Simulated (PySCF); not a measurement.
# C5H6F4O2 at 2 levels of theory: results, times and hardware

C5H6F4O2 (SMILES FC1OCCOC1C(F)(F)F) has 17 atoms, and is taken here as neutral and with spin multiplicity 1. An NMR calculation at the ωB97X-D/pcSseg-1 level (217 basis functions) finished in 46 s in PySCF, on 1 thread of an AMD EPYC 7B13 (Zen 3). Every run below took under a minute.

Neighbour distances: C–F 1.33 to 1.39 Å, C–O 1.36 to 1.44 Å, C–C 1.53 to 1.55 Å, C–H 1.09 to 1.10 Å. NMR calculation, run with PySCF 2.14.0 (with in-house routines). Settings: pcSseg-1 (217 functions); density fitting; continuum solvent, dimethylsulfoxide. ωB97X-D took 46 s on 1 thread of an AMD EPYC 7B13 (Zen 3). Result: mean C shielding 97.4 ppm, mean H shielding 27.08 ppm, HOMO–LUMO gap 13.28 eV.

Another geometry was used too. Neighbour distances: C–F 1.33 to 1.39 Å, C–O 1.36 to 1.43 Å, C–C 1.52 to 1.54 Å, C–H 1.09 to 1.10 Å. NMR calculation, run with PySCF 2.14.0 (with in-house routines). Settings: pcSseg-1 (217 functions); density fitting; continuum solvent, tetrahydrofuran. revPBE took 28 s on 1 thread of an AMD EPYC 7B13 (Zen 3). Result: mean C shielding 89.9 ppm, mean H shielding 26.84 ppm, HOMO–LUMO gap 7.17 eV.

Each time is the wall time of a single run on a host shared with other jobs, which makes it rough. The results hold for the settings shown, and need not be converged.
